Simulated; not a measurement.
# The cost of calculations on C3H13InOSi

C3H13InOSi has 19 atoms, and is taken here as neutral and with spin multiplicity 1. A run at the CCSD(T)/def2-TZVPP level took 14 s, on one NVIDIA H100 GPU and 2 threads of an AMD EPYC 7R13 (Zen 3).

Neighbour distances include: In–O 2.45 Å, In–C 2.18 Å, Si–O 1.69 Å, Si–H 1.48 to 1.49 Å. Single points, computed with an electronic-structure code. Settings: def2-TZVPP; core potential.

| Method | Energy (hartree) | Dipole (D) | Wall time | Hardware | Notes |
| --- | --- | --- | --- | --- | --- |
| LDA | −673.89034 | 2.78 | 1.3 s | 8 threads, AMD EPYC 9R45 (Zen 5) | also forces |
| PBE-D4 | −676.70324 | 2.78 | 1.6 s | 8 threads, AMD EPYC 9R45 (Zen 5) | also forces |
| B97M-V | −677.01589 | 2.77 | 4.7 s | 8 threads, AMD EPYC 9R45 (Zen 5) | also forces |
| r²SCAN-D4 | −677.04150 | 2.82 | 2.5 s | 8 threads, AMD EPYC 9R45 (Zen 5) | also forces |
| B3LYP-D4 | −677.23877 | 2.88 | 3.3 s | 8 threads, AMD EPYC 9R45 (Zen 5) | also forces |
| PBE0-D4 | −676.75969 | 2.86 | 3.2 s | 8 threads, AMD EPYC 9R45 (Zen 5) | also forces |
| ωB97M-V | −676.92278 | 2.88 | 6.3 s | 8 threads, AMD EPYC 9R45 (Zen 5) | also forces |
| PBE-QIDH | −676.44036 | – | 4.0 s | 8 threads, AMD EPYC 9R45 (Zen 5) |  |
| MP2 | −675.52282 | – | 3.1 s | 8 threads, AMD EPYC 9R45 (Zen 5) |  |
| CCSD(T) | −675.62773 | – | 14 s | 1 × NVIDIA H100 + 2 threads, AMD EPYC 7R13 (Zen 3) |  |

On like hardware and at like settings, r²SCAN-D4 took about 1.5 times as long as PBE-D4, and ωB97M-V about 3.9 times. No ratio to PBE-D4 is drawn for PBE-QIDH, MP2 or CCSD(T), since the runs differ in hardware or settings.

The MP2 run was launched with `dft run input.yaml --threads 8 --pin off --max-ram 18432MiB --backend cpu --events-out ev --progress --plain --runs-dir out`.

Times are wall-clock times, each measured once on a shared host, where other jobs can slow it. Other jobs may have used the GPU too. The program was a development build of December 2026, and later builds may differ in speed. Unless noted, its times include a search for a lower state from other starts. Results belong to these settings; their convergence is not shown here.
